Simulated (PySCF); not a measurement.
# C5H8O3S2: results and run times by method

C5H8O3S2 (SMILES CS(=O)(=O)OC1CC=CS1) has 18 atoms, and is taken here as neutral and with spin multiplicity 1. A run at the B3LYP/def2-SVP level (188 basis functions) finished in 14 s in PySCF, on 1 thread of an Arm Neoverse V2. Every run below took under a minute.

Neighbour distances include: S–O 1.43 to 1.62 Å, C–S 1.75 to 1.83 Å, C–O 1.41 Å, C–C 1.32 to 1.53 Å. Single points, run with PySCF 2.14.0 (with in-house routines). Settings: def2-SVP (188 functions); density fitting. Hardware for each run: 1 thread of an Arm Neoverse V2.

| Method | Energy (hartree) | HOMO–LUMO gap (eV) | Dipole (D) | Wall time |
| --- | --- | --- | --- | --- |
| BLYP | −1216.57836 | 4.41 | 1.85 | 29 s |
| B3LYP | −1216.75205 | 6.10 | 1.90 | 14 s |

At the same numerical settings on the same kind of machine, B3LYP took about 0.49 times as long as BLYP. A ratio under one can come from fewer iterations or a quieter host.

Each time is the wall time of a single run on a shared host, where other jobs can slow it. The results hold for the settings shown, and need not be converged.
